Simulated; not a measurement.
# What LDA and CCSD(T) cost for GeH2Se2Cl2

GeH2Se2Cl2 (SMILES [Cl][Ge]([Cl])([SeH])[SeH]) has 7 atoms, and is taken here as neutral and with spin multiplicity 1. A run at the CCSD(T)/def2-SVP level (142 basis functions) needed 33 s, on 4 threads of an AMD EPYC 7R43 (Zen 3). Every run below took under a minute.

Neighbour distances: Ge–Se 2.33 Å, Ge–Cl 2.14 Å, Se–H 1.47 Å. Single points, computed with an electronic-structure code. Hardware for each run: 4 threads of an AMD EPYC 7R43 (Zen 3).

| Method | Basis | Energy (hartree) | Correlation energy (hartree) | HOMO–LUMO gap (eV) | Dipole (D) | Wall time | Notes |
| --- | --- | --- | --- | --- | --- | --- | --- |
| LDA | def2-TZVPP (256 functions) | −7788.92498 | – | 3.32 | – | 3.4 s |  |
| revPBE-D4 | def2-TZVPP (256 functions) | −7801.19139 | – | 3.50 | – | 5.5 s |  |
| B97M-V | def2-TZVPP (256 functions) | −7800.39385 | – | 4.13 | – | 17 s |  |
| r²SCAN-D4 | def2-TZVPP (256 functions) | −7801.81154 | – | 3.91 | 2.14 | 11 s | also forces |
| HSE06-D4 | def2-TZVPP (256 functions) | −7800.76882 | – | 4.72 | – | 11 s |  |
| LC-ωPBE | def2-TZVPP (256 functions) | −7800.70714 | – | 10.24 | – | 6.5 s |  |
| PBE0-D4 | def2-TZVPP (256 functions) | −7800.77742 | – | 5.48 | – | 11 s |  |
| PBE-QIDH | def2-TZVPP (256 functions) | −7799.64193 | – | – | – | 16 s | 37 frozen orbitals |
| MP2 | def2-TZVPP (256 functions) | −7796.56999 | −1.16879 | – | – | 15 s | 37 frozen orbitals |
| RPA@PBE | def2-TZVPP (256 functions) | −7797.11518 | −1.80426 | – | – | 11 s | 37 frozen orbitals |
| CCSD(T) | def2-SVP (142 functions) | −7795.22853 | −1.00869 | – | – | 33 s | 37 frozen orbitals |

With matching settings and hardware, PBE-QIDH/def2-TZVPP took about 4.6 times as long as LDA/def2-TZVPP, MP2/def2-TZVPP about 4.3 times and RPA@PBE/def2-TZVPP about 3.2 times. No ratio to LDA/def2-TZVPP is drawn for r²SCAN-D4/def2-TZVPP or CCSD(T)/def2-SVP, since the runs differ in settings.

The CCSD(T)/def2-SVP run was launched with `dft run in.yaml --threads 4 --pin off --events-out ev --progress --plain --max-ram 11315MiB`.

Each time is the wall time of a single run on a host shared with other jobs, which makes it rough. The times of the program are those of a development build of December 2026. Unless noted, its times include a search for a lower state from other starts. The results hold for the settings shown, and need not be converged.
